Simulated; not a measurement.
What HF and r²SCAN cost for C4H11NOSi

C4H11NOSi (SMILES CC=NC(C)O[SiH3]) has 18 atoms, and is taken here as neutral and with spin multiplicity 1. A run at the r²SCAN-D4/def2-SVP level (157 basis functions) took 2.7 s, on 4 threads of an Arm Neoverse V1. Every run below took under ten seconds.

Neighbour distances include: Si–O 1.62 Å, C–O 1.40 Å, C–N 1.26 to 1.43 Å, C–C 1.50 to 1.53 Å. Single points, computed with an electronic-structure code. Each one ran with 4 threads of an Arm Neoverse V1.

Method     Basis                     Energy (hartree)  Wall time  Notes
r²SCAN-D4  def2-SVP (157 functions)  −578.00951        2.7 s      no search from other starts
HF         STO-3G (50 functions)     −569.19410        0.24 s

No cost ratio is given, since the runs differ in settings.

The r²SCAN-D4/def2-SVP run was launched with:
    dft run input.yaml --threads 4 --pin off --max-ram 7830MiB --events-out events.jsonl --progress --plain --runs-dir runs

Each time is the wall time of a single run on a shared host, where other jobs can slow it. The times of the program are those of a development build of December 2026. Unless noted, its times include a search for a lower state from other starts. The results hold for the settings shown, and need not be converged.
